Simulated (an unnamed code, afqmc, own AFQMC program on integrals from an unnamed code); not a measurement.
GeHO at 12 levels of theory: results, times and hardware

GeHO has 3 atoms, and is taken here with a charge of +1 and with spin multiplicity 3, which need not be its ground state. A run at the CCSD(T)/def2-QZVPP level (176 basis functions) finished in 31 s in the unnamed code, on one NVIDIA H100 GPU and 1 thread of an AMD EPYC 7R13 (Zen 3).

Neighbour distances: Ge–O 1.79 Å, O–H 0.96 Å. Single points, run with the unnamed code. Settings: unrestricted.

Method    Basis                       Energy (hartree)  Correlation energy (hartree)  Wall time  Hardware                                            Notes
PBE       cc-pVDZ (46 functions)      −2151.98173       –                             3.3 s      1 thread, AMD EPYC 7R13 (Zen 3)
r²SCAN    cc-pVDZ (46 functions)      −2152.32222       –                             13 s       1 thread, AMD EPYC 7R13 (Zen 3)
HF        cc-pVDZ (46 functions)      −2150.40869       –                             1.9 s      1 thread, AMD EPYC 7R13 (Zen 3)
HSE06     cc-pVDZ (46 functions)      −2152.02798       –                             3.2 s      1 thread, AMD EPYC 7R13 (Zen 3)
PBE0      cc-pVDZ (46 functions)      −2152.02984       –                             1.7 s      1 thread, AMD EPYC 7R13 (Zen 3)
ωB97M-V   cc-pVDZ (46 functions)      −2152.23571       –                             7.0 s      1 thread, AMD EPYC 7R13 (Zen 3)
B2PLYP    cc-pVDZ (46 functions)      −2151.89619       –                             2.5 s      1 thread, AMD EPYC 7R13 (Zen 3)                     15 frozen orbitals
RPA@PBE   cc-pVDZ (46 functions)      −2150.75695       −0.38205                      5.5 s      1 thread, AMD EPYC 7R13 (Zen 3)                     15 frozen orbitals
CCSD(T)   cc-pVDZ (46 functions)      −2150.65472       −0.24603                      8.0 s      1 thread, AMD EPYC 7R13 (Zen 3)                     15 frozen orbitals
CCSD(T)   def2-QZVPP (176 functions)  −2150.84684       −0.32665                      31 s       1 × NVIDIA H100 + 1 thread, AMD EPYC 7R13 (Zen 3)   15 frozen orbitals
CCSDT(Q)  cc-pVDZ (46 functions)      −2150.65701       −0.24831                      20 s       1 thread, AMD EPYC 7R13 (Zen 3)                     15 frozen orbitals
CCSDTQ    cc-pVDZ (46 functions)      −2150.65681       −0.24812                      54 s       1 × NVIDIA H100 + 2 threads, AMD EPYC 7R13 (Zen 3)  15 frozen orbitals

No ratio to PBE/cc-pVDZ is drawn for the higher levels, because of different hardware or settings or searches for a lower state. CCSDTQ/cc-pVDZ lies 2.09 millihartree below CCSD(T)/cc-pVDZ.

The geometry is the same as above. Single point, computed with afqmc (an in-house AFQMC program). Settings: cc-pVDZ (46 functions); unrestricted; 10 correlated electrons; integrals made beforehand. AFQMC/CISD (phaseless, with the CISD trial state; statistical error 0.49 millihartree) result: energy −2150.65586 hartree.

The CCSD(T)/def2-QZVPP run was launched with:
    dft run in.yaml --threads 1 --pin off --events-out ev --progress --plain --max-ram 24576MiB --backend cuda --devices 0, --max-vram 18GiB

Times are wall-clock times, each measured once on a shared host, where other jobs can slow it. Other jobs may have used the GPU too. The unnamed code was a development build of December 2026, and later builds may differ in speed. Unless noted, its times include a search for a lower state from other starts. Results belong to these settings; their convergence is not shown here.
